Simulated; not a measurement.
# What HF and r²SCAN cost for CH2AlFSi

CH2AlFSi (SMILES C#[Si][AlH][F]) has 6 atoms, and is taken here as neutral and with spin multiplicity 1. A run at the r²SCAN-D4/def2-SVP level (74 basis functions) finished in 1.9 s, on 1 thread of an Arm Neoverse V1. Every run below took under ten seconds.

Neighbour distances include: Al–Si 2.39 Å, Al–F 1.66 Å, Si–C 1.71 Å, Al–H 1.56 Å. Single points, run with an electronic-structure code. Each run used 1 thread of an Arm Neoverse V1.
- r²SCAN-D4 (def2-SVP, 74 functions; no search from other starts): 1.9 s; energy −670.60331 hartree
- HF (STO-3G, 30 functions): 0.16 s; energy −661.02314 hartree

No ratio is drawn from the two times, since the runs differ in settings.

The r²SCAN-D4/def2-SVP run was launched with `dft run input.yaml --threads 1 --pin off --max-ram 2610MiB --events-out events.jsonl --progress --plain --runs-dir runs`.

Each time is the wall time of a single run on a host shared with other jobs, which makes it rough. The program was a development build of December 2026, and later builds may differ in speed. Unless noted, its times include a search for a lower state from other starts. Results belong to these settings; their convergence is not shown here.
